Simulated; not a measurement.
# C2H6AlFS: results and run times by method

C2H6AlFS has 11 atoms, and is taken here with a charge of +1 and with spin multiplicity 2. A run at the B2GP-PLYP/ANO-RCC-VTZP level (242 basis functions) took 57 s, on 4 threads of an Arm Neoverse V2.

Neighbour distances include: C–S 1.64 Å, Al–F 1.68 Å, Al–C 2.09 Å, C–C 1.47 Å. Single point with forces, run with an electronic-structure code. Settings: ANO-RCC-VTZP (242 functions); unrestricted. B2GP-PLYP (13 frozen orbitals) took 57 s on 4 threads of an Arm Neoverse V2. Result: energy −821.20941 hartree.

Another geometry was used too. Neighbour distances include: C–S 1.92 Å, Al–F 1.73 Å, Al–C 2.29 Å, C–C 1.06 Å. The geometry need not be a minimum. Single point, run with an electronic-structure code. Settings: def2-TZVPP (261 functions); unrestricted. PBEsol took 11 s on 4 threads of an Arm Neoverse V2. Result: energy −817.48378 hartree.

The B2GP-PLYP/ANO-RCC-VTZP run was launched with `dft run in.yaml --threads 4 --pin off --events-out ev --progress --plain --max-ram 10444MiB`.

Each time is the wall time of a single run on a host shared with other jobs, which makes it rough. The program was a development build of December 2026, and later builds may differ in speed. Unless noted, its times include a search for a lower state from other starts. Results belong to these settings; their convergence is not shown here.
